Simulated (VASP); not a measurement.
The cost of calculations on Ta3Zn

The system is a periodic cell of composition Ta3Zn. A run at the r²SCAN level (4 atoms, 2×2×2 shifted k mesh) finished in 38 s in VASP, with 1 MPI rank on an AMD EPYC 7R13 (Zen 3).

Cell: 4 atoms, space group P1, edges of 4.272, 3.933 and 4.073 Å, angles of 89.8°, 87.1° and 89°, 17.09 Å³ per atom. Single points with forces, stress and fields on a grid, computed with VASP 6.6.1. Settings: a 2×2×2 shifted k mesh; no spin polarisation.

Method  Basis                    Gap (eV)  Pressure (GPa)  Largest force (eV/Å)  Wall time  Hardware
PBE     PAW (Ta_pv, Zn), 500 eV  none      6.1             2.701                 20 s       1 MPI rank, Intel Xeon Platinum 8481C (Sapphire Rapids)
r²SCAN  PAW (Ta_pv, Zn), 550 eV  none      3.1             2.735                 38 s       1 MPI rank, AMD EPYC 7R13 (Zen 3)

No ratio is drawn from the two times, since the runs differ in hardware and settings. The forces show that the atoms are well away from equilibrium. The time of r²SCAN includes a first step with PBE, which took 11 s.

Each step of the r²SCAN run was launched with:
    mpirun -np 1 vasp_std > vasp.out

Times are wall-clock times, each measured once on a host shared with other jobs, which makes it rough. The 2×2×2 mesh is coarse, and a denser one would cost more. The results hold for the settings shown, and need not be converged.
